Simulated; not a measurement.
# The cost of calculations on Ba8Zr7CuO24

The system is a supercell of composition Ba8Zr7CuO24 with a charge of +1 per cell. A run at the HSE06 level (40 atoms, 1×1×1 shifted k mesh) finished in 10 min, on 7 threads of an Arm Neoverse V2.

Cell: 40 atoms, edges of 8.362 Å, angles of 90°, 14.62 Å³ per atom. Single point with forces, populations and analysis of states, run with an electronic-structure code. Settings: plane waves to 420 eV with PAW; a 1×1×1 shifted k mesh; spin-polarised; symmetry off. HSE06 took 10 min on 7 threads of an Arm Neoverse V2. Result: gap 0.47 eV, largest force 0.272 eV/Å, net moment 2.00 μB.

At one k point in this cell, the results of HSE06 may be off.

Starting cell: 40 atoms, edges of 8.362 Å, angles of 90°, 14.62 Å³ per atom. Its atoms' positions may differ from those above. Relaxation of the atoms, computed with an electronic-structure code. Further output: populations. Settings: plane waves to 420 eV with PAW; a 1×1×1 shifted k mesh; no spin polarisation; symmetry off. PBEsol took 39 s on 7 threads of an Arm Neoverse V2. Result: gap 0.04 eV.

The HSE06 run was launched with `dft run in.yaml --threads 7 --pin off --max-ram 13300MiB --runs-dir r --events-out ev --progress --plain`.

Times are wall-clock times, each measured once on a shared host, where other jobs can slow it. The program was a development build of December 2026, and later builds may differ in speed. With spin, its times can include a search for a lower state. Gaps lie between the cell's highest filled and lowest empty level on the k mesh. The 1×1×1 mesh is coarse, and a denser one would cost more. The results hold for the settings shown, and need not be converged.
